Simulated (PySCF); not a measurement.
# What PBE and B3LYP cost for C2H7BrSi2

C2H7BrSi2 (SMILES [SiH3]C=C[SiH2]Br) has 12 atoms, and is taken here as neutral and with spin multiplicity 1. An NMR calculation at the B3LYP/pcSseg-1 level (158 basis functions) needed 15 s in PySCF, on 1 thread of an Arm Neoverse V2. Every run below took under a minute.

Neighbour distances include: Si–Br 2.23 Å, Si–C 1.87 Å, C–C 1.34 Å, Si–H 1.49 to 1.50 Å. NMR calculations, computed with PySCF 2.14.0 (with in-house routines). Settings: pcSseg-1 (158 functions); density fitting.
- OPBE: 19 s on 1 thread of an Arm Neoverse V2; mean C shielding 38.5 ppm, mean H shielding 25.73 ppm, HOMO–LUMO gap 5.02 eV
- PBE: 19 s on 1 thread of an Arm Neoverse V2; mean C shielding 26.5 ppm, mean H shielding 25.69 ppm, HOMO–LUMO gap 4.94 eV
- B3LYP: 15 s on 1 thread of an Arm Neoverse V2; mean C shielding 23.4 ppm, mean H shielding 26.06 ppm, HOMO–LUMO gap 6.65 eV
- PBE0: 30 s on 1 thread of an Arm Neoverse N1; mean C shielding 28.7 ppm, mean H shielding 25.84 ppm, HOMO–LUMO gap 7.05 eV

On like hardware and at like settings, B3LYP took about 0.81 times as long as PBE. A ratio under one can come from fewer iterations or a quieter host. No ratio to PBE is drawn for PBE0, since the runs differ in hardware.

Each time is the wall time of a single run on a shared host, where other jobs can slow it. Results belong to these settings; their convergence is not shown here.
